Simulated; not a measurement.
# Timings for Cd5ZnO6: PBE, r²SCAN and more

The system is a crystal of composition Cd5ZnO6. A run at the r²SCAN level (12 atoms, 12×4×12 k mesh) took 3.1 min, on 4 threads of an Intel Xeon 6975P-C (Granite Rapids). Every run below took under five minutes.

Cell: 12 atoms, space group Pmm2, edges of 3.380, 13.856 and 3.388 Å, angles of 90°, 13.22 Å³ per atom. Single points with forces, stress, bands on a path, DOS and populations, computed with an electronic-structure code. Settings: a 12×4×12 k mesh; no spin polarisation. Hardware for each run: 4 threads of an Intel Xeon 6975P-C (Granite Rapids).

| Method | Basis | Gap (eV) | Pressure (GPa) | Largest force (eV/Å) | Wall time | Notes |
| --- | --- | --- | --- | --- | --- | --- |
| LDA | PAW, 420 eV | none | −11.4 | 0.296 | 2.4 min | also fields on a grid |
| PBE | PAW, 420 eV | none | 0.0 | 0.003 | 2.0 min |  |
| r²SCAN | PAW, 500 eV | none | −5.4 | 0.113 | 3.1 min | also fields on a grid |

No ratio to PBE is drawn for r²SCAN, since the runs differ in settings.

The r²SCAN run was launched with `dft run input.yaml --threads 4 --pin off --max-ram 8192MiB --backend cpu --events-out ev --progress --plain --runs-dir out`.

Each time is the wall time of a single run on a shared host, where other jobs can slow it. The program was a development build of December 2026, and later builds may differ in speed. The results hold for the settings shown, and need not be converged.
